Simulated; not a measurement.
# What PBEsol and r²SCAN cost for Ga64As63Se

The system is a supercell of composition Ga64As63Se with a charge of +2 per cell. A run at the r²SCAN level (128 atoms, 1×1×1 shifted k mesh) needed 30 s, on one NVIDIA GB200 GPU and 8 threads of an Arm Neoverse V2. Every run below took under a minute.

Cell: 128 atoms, edges of 16.009 Å, angles of 60°, 22.67 Å³ per atom. Single point with forces, populations and analysis of states, computed with an electronic-structure code. Settings: plane waves to 500 eV with PAW; a 1×1×1 shifted k mesh; spin-polarised; symmetry off. r²SCAN took 30 s on one NVIDIA GB200 GPU and 8 threads of an Arm Neoverse V2. Result: no gap, largest force 0.054 eV/Å.

Starting cell: 128 atoms, edges of 16.009 Å, angles of 60°, 22.67 Å³ per atom. Its atoms' positions may differ from those above. Relaxation of the atoms, run with an electronic-structure code. Further output: populations. Settings: plane waves to 420 eV with PAW; a 1×1×1 shifted k mesh; spin-polarised; symmetry off. PBEsol took 19 s on one NVIDIA GB200 GPU and 8 threads of an Arm Neoverse V2. Result: no gap.

The r²SCAN run was launched with `dft run in.yaml --threads 8 --pin off --max-ram 118750MiB --runs-dir r --events-out ev --progress --plain --backend cuda --devices 0, --max-vram 170GiB`.

Times are wall-clock times, each measured once on a host shared with other jobs, which makes it rough. Other jobs may have used the GPU too. The program was a development build of December 2026, and later builds may differ in speed. With spin, its times can include a search for a lower state. The 1×1×1 mesh is coarse, and a denser one would cost more. Some runs may not have reached the lowest state. The results hold for the settings shown, and need not be converged.
